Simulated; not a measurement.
# C6H11F: results and run times by method

C6H11F (SMILES CC1CC1CCF) has 18 atoms, and is taken here as neutral and with spin multiplicity 1. A run at the r²SCAN-D4/def2-SVP level (153 basis functions) needed 2.1 s, on 4 threads of an Arm Neoverse V1. Every run below took under ten seconds.

Neighbour distances: C–F 1.38 Å, C–C 1.50 to 1.52 Å, C–H 1.08 to 1.09 Å. Single points, computed with an electronic-structure code. Each run used 4 threads of an Arm Neoverse V1.

| Method | Basis | Energy (hartree) | Wall time | Notes |
| --- | --- | --- | --- | --- |
| r²SCAN-D4 | def2-SVP (153 functions) | −334.63327 | 2.1 s | no search from other starts |
| HF | STO-3G (46 functions) | −328.85705 | 0.20 s |  |

No cost ratio is given, since the runs differ in settings.

The r²SCAN-D4/def2-SVP run was launched with `dft run input.yaml --threads 4 --pin off --max-ram 7830MiB --events-out events.jsonl --progress --plain --runs-dir runs`.

Each time is the wall time of a single run on a shared host, where other jobs can slow it. The times of the program are those of a development build of December 2026. Unless noted, its times include a search for a lower state from other starts. Results belong to these settings; their convergence is not shown here.
